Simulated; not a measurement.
# How long does B2PLYP take for C6F6?

C6F6 has 12 atoms, and is taken here with a charge of −1 and with spin multiplicity 2. A run at the B2PLYP/def2-TZVPPD level took 22 s, on 8 threads of an AMD EPYC 9R45 (Zen 5). Every run below took under a minute.

Neighbour distances: C–F 1.36 to 1.38 Å, C–C 1.37 to 1.40 Å. Single points, computed with an electronic-structure code. Settings: def2-TZVPPD; unrestricted. Hardware for each run: 8 threads of an AMD EPYC 9R45 (Zen 5).

| Method | Energy (hartree) | Wall time | Notes |
| --- | --- | --- | --- |
| LDA | −822.20555 | 2.3 s |  |
| PBE-D4 | −827.20332 | 3.8 s |  |
| r²SCAN-D4 | −827.64633 | 6.5 s |  |
| B3LYP-D4 | −828.02418 | 7.8 s |  |
| PBE0-D4 | −827.18448 | 8.1 s |  |
| ωB97M-V | −827.80136 | 36 s |  |
| B2PLYP | −827.49816 | 22 s | 12 frozen orbitals |

No ratio to PBE-D4 is drawn for the higher levels, because of searches for a lower state.

The B2PLYP run was launched with `dft run input.yaml --threads 8 --pin off --max-ram 22528MiB --backend cpu --events-out ev --progress --plain --runs-dir out`.

Times are wall-clock times, each measured once on a host shared with other jobs, which makes it rough. The program was a development build of December 2026, and later builds may differ in speed. Unless noted, its times include a search for a lower state from other starts. The results hold for the settings shown, and need not be converged.
